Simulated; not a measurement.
# CHFGaO at 4 levels of theory: results, times and hardware

CHFGaO (SMILES O=[CH][Ga][F]) has 5 atoms, and is taken here as neutral and with spin multiplicity 2. A run at the CCSD(T)/def2-SVP level (79 basis functions) finished in 54 s, on 1 thread of an Intel Xeon at 2.5 GHz (Skylake/Cascade Lake).

Neighbour distances: Ga–F 1.78 Å, Ga–C 2.21 Å, C–O 1.18 Å, C–H 1.13 Å. Single points, computed with an electronic-structure code. Settings: unrestricted. Each run used 1 thread of an Intel Xeon at 2.5 GHz (Skylake/Cascade Lake).

| Method | Basis | Energy (hartree) | Correlation energy (hartree) | Dipole (D) | Wall time | Notes |
| --- | --- | --- | --- | --- | --- | --- |
| PBE0 | def2-TZVPD (180 functions) | −2138.23452 | – | 0.93 | 32 s | also forces |
| MP2 | def2-TZVPP (155 functions) | −2136.91441 | −0.82998 | – | 28 s | 12 frozen orbitals |
| CCSD(T) | def2-SVP (79 functions) | −2136.27918 | −0.71096 | – | 54 s | 12 frozen orbitals |

No ratio to PBE0/def2-TZVPD is drawn for MP2/def2-TZVPP or CCSD(T)/def2-SVP, since the runs differ in settings.

Another geometry was used too. Neighbour distances: Ga–F 1.81 Å, Ga–C 2.38 Å, C–O 1.18 Å, C–H 1.11 Å. Single point, run with an electronic-structure code. Settings: def2-SVP (79 functions); unrestricted; no search from other starts. r²SCAN-D4 took 6.6 s on 1 thread of an Intel Xeon at 2.5 GHz (Skylake/Cascade Lake). Result: energy −2138.08948 hartree.

The CCSD(T)/def2-SVP run was launched with `dft run input.yaml --threads 1 --pin off --max-ram 2610MiB --events-out events.jsonl --progress --plain --runs-dir runs`.

Times are wall-clock times, each measured once on a shared host, where other jobs can slow it. The program was a development build of December 2026, and later builds may differ in speed. Unless noted, its times include a search for a lower state from other starts. Results belong to these settings; their convergence is not shown here.
